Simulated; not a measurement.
# CH3NTe: results and run times by method

CH3NTe has 6 atoms, and is taken here as neutral and with spin multiplicity 1. A run at the CCSD(T)/def2-TZVPP level (154 basis functions) took 40 s, on 2 threads of an Arm Neoverse V1. Every run below took under a minute.

Neighbour distances: C–Te 2.00 Å, C–N 1.32 Å, N–H 1.01 Å, C–H 1.09 Å. Single points, computed with an electronic-structure code. Settings: def2-TZVPP (154 functions); core potential. Hardware for each run: 2 threads of an Arm Neoverse V1.
- PBE-D4: 1.6 s; energy −362.59361 hartree
- r²SCAN-D4: 3.2 s; energy −362.76157 hartree
- B3LYP-D4: 2.1 s; energy −362.81010 hartree
- PBE0-D4: 2.1 s; energy −362.61197 hartree, HOMO–LUMO gap 3.92 eV
- ωB97M-V: 6.5 s; energy −362.63782 hartree
- CCSD(T) (6 frozen orbitals): 40 s; energy −361.93443 hartree, correlation energy −0.85044 hartree

On like hardware and at like settings, r²SCAN-D4 took about 2.0 times as long as PBE-D4, ωB97M-V about 4.2 times and CCSD(T) about 26 times.

The CCSD(T) run was launched with `dft run in.yaml --threads 2 --pin off --events-out ev --progress --plain --max-ram 4352MiB`.

Times are wall-clock times, each measured once on a host shared with other jobs, which makes it rough. The program was a development build of December 2026, and later builds may differ in speed. Unless noted, its times include a search for a lower state from other starts. The results hold for the settings shown, and need not be converged.
